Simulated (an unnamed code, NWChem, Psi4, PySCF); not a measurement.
# CH3O at 20 levels of theory: results, times and hardware

CH3O (SMILES C[O-]) has 5 atoms, and is taken here with a charge of −1 and with spin multiplicity 1. A run at the CCSD(T)/cc-pVTZ level (102 basis functions) needed 15 s in the unnamed code, on 1 thread of an Arm Neoverse V2.

Neighbour distances: C–O 1.33 Å, C–H 1.14 Å. Single points, computed with the unnamed code.

| Method | Basis | Energy (hartree) | Correlation energy (hartree) | HOMO–LUMO gap (eV) | Wall time | Hardware | Notes |
| --- | --- | --- | --- | --- | --- | --- | --- |
| BLYP | cc-pVTZ (102 functions) | −115.10199 | – | 3.04 | 3.6 s | 1 thread, Arm Neoverse V2 |  |
| PBE | cc-pVTZ (102 functions) | −114.99859 | – | 3.17 | 3.6 s | 1 thread, Arm Neoverse V2 |  |
| r²SCAN | cc-pVTZ (102 functions) | −115.06921 | – | 3.97 | 6.0 s | 1 thread, Arm Neoverse V2 |  |
| HF | cc-pVTZ (102 functions) | −114.44274 | – | 11.52 | 2.0 s | 1 thread, Arm Neoverse V2 |  |
| B3LYP | cc-pVTZ (102 functions) | −115.14005 | – | 4.77 | 3.9 s | 1 thread, Arm Neoverse V2 |  |
| HSE06 | cc-pVTZ (102 functions) | −114.99342 | – | 4.56 | 3.3 s | 1 thread, Arm Neoverse V2 |  |
| PBE0 | cc-pVTZ (102 functions) | −114.99936 | – | 5.33 | 3.6 s | 1 thread, Arm Neoverse V2 |  |
| PBE-QIDH | cc-pVTZ (102 functions) | −114.98084 | – | – | 4.2 s | 1 thread, Arm Neoverse V2 | 2 frozen orbitals |
| MP2 | cc-pVTZ (102 functions) | −114.88072 | −0.43798 | – | 2.2 s | 1 thread, Arm Neoverse V2 | 2 frozen orbitals |
| RPA@PBE | cc-pVTZ (102 functions) | −115.11691 | −0.70091 | – | 5.4 s | 1 thread, Arm Neoverse V2 | 2 frozen orbitals |
| CCSD(T) | cc-pVTZ (102 functions) | −114.91043 | −0.46770 | – | 15 s | 1 thread, Arm Neoverse V2 | 2 frozen orbitals |
| CCSDT | STO-3G (13 functions) | −112.81507 | −0.11063 | – | 0.16 s | 1 thread, Arm Neoverse V1 | 2 frozen orbitals |
| CCSDT(Q) | STO-3G (13 functions) | −112.81510 | −0.11065 | – | 0.18 s | 1 thread, Arm Neoverse V1 | 2 frozen orbitals |
| CCSDTQ | STO-3G (13 functions) | −112.81503 | −0.11058 | – | 2.6 s | 1 thread, Arm Neoverse V1 | 2 frozen orbitals |
| full CI | STO-3G (13 functions) | −112.81497 | – | – | 0.48 s | 1 thread, Arm Neoverse V1 | 2 frozen orbitals |

At the same numerical settings on the same kind of machine, PBE0/cc-pVTZ took about as long as PBE/cc-pVTZ, PBE-QIDH/cc-pVTZ about 1.2 times as long and RPA@PBE/cc-pVTZ about 1.5 times as long. No ratio to PBE/cc-pVTZ is drawn for some of the others, since the runs differ in hardware or settings. The highest filled level lies above zero in at least one run, where the extra charge is then held only by the finite basis. MP2/cc-pVTZ gives 94 % of the correlation energy of CCSD(T)/cc-pVTZ.

The geometry is the same as above. Single points, computed with PySCF 2.14.0. Settings: STO-3G (13 functions).

| Method | Energy (hartree) | Correlation energy (hartree) | HOMO–LUMO gap (eV) | Hardware | Notes |
| --- | --- | --- | --- | --- | --- |
| PBE | −113.21952 | – | 9.16 | 1 thread, Arm Neoverse V1 |  |
| r²SCAN | −113.31064 | – | 10.01 | 1 thread, Arm Neoverse V1 |  |
| HF | −112.70444 | – | 22.53 | 1 thread, Intel Xeon at 2.7 GHz | also forces |
| PBE0 | −113.23924 | – | 12.31 | 1 thread, Arm Neoverse V1 |  |
| B2PLYP | −113.16450 | – | – | 1 thread, Arm Neoverse V1 | 2 frozen orbitals |
| MP2 | −112.78671 | −0.08226 | – | 1 thread, Arm Neoverse V1 | 2 frozen orbitals |
| CISD | −112.80796 | −0.10352 | – | 1 thread, Arm Neoverse V1 | 2 frozen orbitals |
| CCSD(T) | −112.81452 | −0.11007 | – | 1 thread, Arm Neoverse V1 | 2 frozen orbitals |
| CCSDT | −112.81507 | −0.11063 | – | 1 thread, Arm Neoverse V1 | 2 frozen orbitals |

No ratio to PBE is drawn for the higher levels, because of a very short run. The highest filled level lies above zero in at least one run, where the extra charge is then held only by the finite basis. CCSDT lies 0.55 millihartree below CCSD(T).

The geometry is the same as above. Single points, run with NWChem 7.3.0. Hardware for each run: 1 thread of an Intel Xeon Platinum 8488C (Sapphire Rapids).

| Method | Basis | Energy (hartree) | Correlation energy (hartree) | HOMO–LUMO gap (eV) | Notes |
| --- | --- | --- | --- | --- | --- |
| PBE | def2-SVP (43 functions) | −114.84924 | – | 3.49 | also forces |
| TPSS-D3(0) | pcseg-1 | −115.07991 | – | – |  |
| HF | def2-SVP (43 functions) | −114.29923 | – | 12.57 | also forces |
| PBE0 | def2-SVP (43 functions) | −114.85406 | – | – | also forces |
| MP2 | 6-31G* (34 functions) | −114.69741 | −0.31458 | – | 2 frozen orbitals; also forces |
| CCSD(T) | cc-pVDZ (43 functions) | −114.76542 | −0.37217 | – | 2 frozen orbitals |

The highest filled level lies above zero in at least one run, where the extra charge is then held only by the finite basis.

The geometry is the same as above. Single points, run with Psi4 1.11.

| Method | Basis | Energy (hartree) | Correlation energy (hartree) | HOMO–LUMO gap (eV) | Hardware | Notes |
| --- | --- | --- | --- | --- | --- | --- |
| revPBE | cc-pVTZ (102 functions) | −115.09946 | – | 3.19 | 1 thread, Intel Xeon at 2.5 GHz (Skylake/Cascade Lake) | also forces |
| r²SCAN | cc-pVTZ (102 functions) | −115.06921 | – | 3.97 | 1 thread, Intel Xeon at 2.5 GHz (Skylake/Cascade Lake) | also forces |
| PBE0 | cc-pVTZ (102 functions) | −114.99936 | – | 5.33 | 1 thread, Intel Xeon at 2.5 GHz (Skylake/Cascade Lake) | also forces |
| MP2 | cc-pVDZ-DK (43 functions) | −114.73045 | −0.34265 | – | 1 thread, Intel Xeon Platinum 8488C (Sapphire Rapids) | 2 frozen orbitals |
| CCSD | 6-311++G** (65 functions) | −114.83462 | −0.39122 | – | 1 thread, Intel Xeon Platinum 8581C (Emerald Rapids) | 2 frozen orbitals; Cholesky decomposition; Cholesky for correlation |

The highest filled level lies above zero in at least one run, where the extra charge is then held only by the finite basis.

The CCSD(T)/cc-pVTZ run was launched with `dft run run.yaml --threads 1 --pin off --max-ram 2610MiB --events-out events.jsonl --progress --plain --runs-dir runs`.

Times are wall-clock times, each measured once on a host shared with other jobs, which makes it rough. The unnamed code was a development build of December 2026, and later builds may differ in speed. Unless noted, its times include a search for a lower state from other starts. The results hold for the settings shown, and need not be converged.
